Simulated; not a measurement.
# How long does PBE0 take for FePt4?

FePt4 has 5 atoms, and is taken here with a charge of +2 and with spin multiplicity 1. A run at the PBE0-D3(BJ)-ATM/def2-mTZVPP level (177 basis functions) took 23 s, on 4 threads of an Arm Neoverse V2. Every run below took under five minutes.

Neighbour distances: Pt–Pt 2.49 to 2.51 Å, Fe–Pt 2.40 to 2.58 Å. Single point with forces, run with an electronic-structure code. Settings: def2-mTZVPP (177 functions); core potential. CAM-B3LYP-D3(BJ)-ATM took 1.8 min on 4 threads of an Arm Neoverse V2. Result: energy −1740.07007 hartree.

Another geometry was used too. Neighbour distances: Pt–Pt 2.53 to 2.60 Å, Fe–Pt 2.37 to 2.69 Å. The geometry need not be a minimum. Single point with forces, run with an electronic-structure code. Settings: def2-mTZVPP (177 functions); core potential. PBE0-D3(BJ)-ATM took 23 s on 4 threads of an Arm Neoverse V2. Result: energy −1739.99483 hartree.

The PBE0-D3(BJ)-ATM run was launched with `dft run in.yaml --threads 4 --pin off --events-out ev --progress --plain --max-ram 4787MiB`.

Each time is the wall time of a single run on a shared host, where other jobs can slow it. The program was a development build of December 2026, and later builds may differ in speed. Unless noted, its times include a search for a lower state from other starts. Results belong to these settings; their convergence is not shown here.
